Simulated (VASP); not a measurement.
# The cost of calculations on In6Sb5

The system is a slab of composition In6Sb5. A run at the r²SCAN level (11 atoms, 8×8×1 k mesh) needed 58 min in VASP, with 1 MPI rank on an AMD EPYC (Zen 5).

Cell: 11 atoms, edges of 4.635, 4.635 and 31.388 Å, angles of 90°. Single points with forces and stress, run with VASP 6.6.1. Settings: an 8×8×1 k mesh; no spin polarisation.
- RPBE (plane waves to 400 eV with PAW (In_d, Sb)): 14 min with 1 MPI rank on an Intel Xeon; no gap, largest force 0.966 eV/Å
- r²SCAN (plane waves to 440 eV with PAW (In_d, Sb)): 58 min with 1 MPI rank on an AMD EPYC (Zen 5); no gap, largest force 0.672 eV/Å

No ratio is drawn from the two times, since the runs differ in hardware and settings. The forces show that the atoms are well away from equilibrium. The time of r²SCAN includes a first step with PBE, which took 9.0 min.

Each step of the r²SCAN run was launched with `mpirun -np 1 vasp_std > vasp.out`.

Each time is the wall time of a single run on a host shared with other jobs, which makes it rough. Results belong to these settings; their convergence is not shown here.
